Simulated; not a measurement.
# What HF and r²SCAN cost for AlSnSiH4

AlSnSiH4 (SMILES [AlH2][SiH]=[SnH]) has 7 atoms, and is taken here as neutral and with spin multiplicity 2. A run at the r²SCAN-D4/def2-SVP level (82 basis functions) finished in 5.1 s, on 1 thread of an Intel Xeon Platinum 8488C (Sapphire Rapids).

Neighbour distances include: Sn–Si 2.55 Å, Al–Si 2.42 Å, Sn–H 1.81 Å, Si–H 1.53 Å. Single points, run with an electronic-structure code. Settings: unrestricted. Each run used 1 thread of an Intel Xeon Platinum 8488C (Sapphire Rapids).

| Method | Basis | Energy (hartree) | Wall time | Notes |
| --- | --- | --- | --- | --- |
| r²SCAN-D4 | def2-SVP (82 functions) | −748.40384 | 5.1 s | no search from other starts; core potential |
| HF | STO-3G (49 functions) | −6490.12119 | 6.6 s |  |

No cost ratio is given, since the runs differ in settings. ⟨S²⟩ of the unrestricted determinant reaches 0.94, against 0.75 for a pure spin state.

The r²SCAN-D4/def2-SVP run was launched with `dft run input.yaml --threads 1 --pin off --max-ram 2610MiB --events-out events.jsonl --progress --plain --runs-dir runs`.

Times are wall-clock times, each measured once on a shared host, where other jobs can slow it. The program was a development build of December 2026, and later builds may differ in speed. Unless noted, its times include a search for a lower state from other starts. The results hold for the settings shown, and need not be converged.
